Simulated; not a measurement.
# How long does CCSD(T) take for PtCl2?

PtCl2 has 3 atoms, and is taken here as neutral and with spin multiplicity 3, which need not be its ground state. A run at the CCSD(T)/def2-TZVPP level (140 basis functions) needed 16 s, on 4 threads of an Arm Neoverse V1, building on an earlier run. Every run below took under a minute.

Neighbour distances: Pt–Cl 2.17 Å. Single points, run with an electronic-structure code. Settings: unrestricted; no search from other starts; core potential; started from an earlier run. Each run used 4 threads of an Arm Neoverse V1.

| Method | Basis | Energy (hartree) | Correlation energy (hartree) | Wall time | Notes |
| --- | --- | --- | --- | --- | --- |
| PBE-D4 | def2-TZVP (114 functions) | −1039.49739 | – | 1.4 s |  |
| B97M-V | def2-TZVP (114 functions) | −1039.56029 | – | 17 s |  |
| r²SCAN-D4 | def2-TZVP (114 functions) | −1039.81474 | – | 4.1 s |  |
| HF | def2-TZVP (114 functions) | −1037.49885 | – | 3.3 s |  |
| CAM-B3LYP-D4 | def2-TZVP (114 functions) | −1039.78844 | – | 5.5 s |  |
| HSE06-D4 | def2-TZVP (114 functions) | −1039.48887 | – | 3.0 s |  |
| ωB97M-V | def2-TZVP (114 functions) | −1039.66655 | – | 23 s |  |
| MP2 | def2-TZVP (114 functions) | −1038.27025 | −0.77139 | 2.6 s | 10 frozen orbitals |
| RPA@PBE | def2-TZVP (114 functions) | −1038.60457 | −1.18879 | 2.2 s | 10 frozen orbitals |
| CCSD(T) | def2-TZVPP (140 functions) | −1038.49229 | −0.98826 | 16 s | 10 frozen orbitals |

No ratio to PBE-D4/def2-TZVP is drawn for the higher levels, because of different settings or a start from an earlier run.

The CCSD(T)/def2-TZVPP run was launched with `dft run in.yaml --threads 4 --pin off --events-out ev --progress --plain --max-ram 3916MiB`.

Each time is the wall time of a single run on a host shared with other jobs, which makes it rough. The times of the program are those of a development build of December 2026. Results belong to these settings; their convergence is not shown here.
